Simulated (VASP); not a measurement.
# The cost of calculations on KCoF3

The system is a crystal of composition KCoF3. A run at the r²SCAN level (5 atoms, 10×10×10 k mesh) needed 14 min in VASP, with 1 MPI rank on an AMD EPYC (Zen 5).

Cell: 5 atoms, space group Pm-3m, edges of 4.071 Å, angles of 90°, 13.49 Å³ per atom. Single points with populations, computed with VASP 6.6.1. Settings: spin-polarised.

| Method | Basis | k mesh | Gap (eV) | Pressure (GPa) | Net moment (μB) | Wall time | Hardware | Notes |
| --- | --- | --- | --- | --- | --- | --- | --- | --- |
| PBE | PAW (Co, F, K_sv), 520 eV | 7×7×7 | none | 2.0 | 3.00 | 78 s | 1 MPI rank, Intel Xeon Platinum 8488C (Sapphire Rapids) |  |
| r²SCAN | PAW (Co, F, K_sv), 660 eV | 10×10×10 | none | −2.4 | 3.00 | 14 min | 1 MPI rank, AMD EPYC (Zen 5) | also fields on a grid |

No cost ratio is given, since the runs differ in hardware and settings. The time of r²SCAN includes a first step with PBE, which took 3.7 min.

Each step of the r²SCAN run was launched with `mpirun -np 1 vasp_std > vasp.out`.

Times are wall-clock times, each measured once on a shared host, where other jobs can slow it. Results belong to these settings; their convergence is not shown here.
